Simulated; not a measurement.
# What PBE and MP2 cost for VAl6

VAl6 has 7 atoms, and is taken here with a charge of −1 and with spin multiplicity 1. A run at the MP2/def2-TZVPD level (306 basis functions) finished in 91 s, on 4 threads of an Arm Neoverse V1, building on an earlier run. Every run below took under five minutes.

Neighbour distances: V–Al 2.52 to 2.68 Å, Al–Al 2.58 to 3.02 Å. Single points, run with an electronic-structure code. Settings: no search from other starts. Each one ran with 4 threads of an Arm Neoverse V1.

| Method | Basis | Energy (hartree) | Correlation energy (hartree) | HOMO–LUMO gap (eV) | Wall time | Notes |
| --- | --- | --- | --- | --- | --- | --- |
| PBE-D4 | def2-TZVPD (306 functions) | −2397.66737 | – | – | 14 s | started from an earlier run; also forces |
| revPBE-D4 | def2-TZVPD (306 functions) | −2398.28716 | – | – | 12 s | started from an earlier run |
| r²SCAN-D4 | def2-TZVPD (306 functions) | −2398.45638 | – | 0.14 | 25 s | started from an earlier run |
| HF | STO-3G (72 functions) | −2366.45820 | – | 6.19 | 1.2 s |  |
| CAM-B3LYP-D4 | def2-TZVPD (306 functions) | −2398.58638 | – | 3.00 | 1.7 min | started from an earlier run |
| PBE0-D4 | def2-TZVPD (306 functions) | −2397.74267 | – | 1.45 | 95 s | started from an earlier run |
| PBE-QIDH | def2-TZVPD (306 functions) | −2397.04250 | – | – | 40 s | 35 frozen orbitals; started from an earlier run |
| MP2 | def2-TZVPD (306 functions) | −2395.19076 | −0.97258 | – | 91 s | 35 frozen orbitals; started from an earlier run |

No ratio to PBE-D4/def2-TZVPD is drawn for the higher levels, since the runs differ in settings. The highest filled level lies above zero in at least one run, where the extra charge is then held only by the finite basis.

The MP2/def2-TZVPD run was launched with `dft run in.yaml --threads 4 --pin off --events-out ev --progress --plain --max-ram 4787MiB`.

Each time is the wall time of a single run on a shared host, where other jobs can slow it. The program was a development build of December 2026, and later builds may differ in speed. The results hold for the settings shown, and need not be converged.
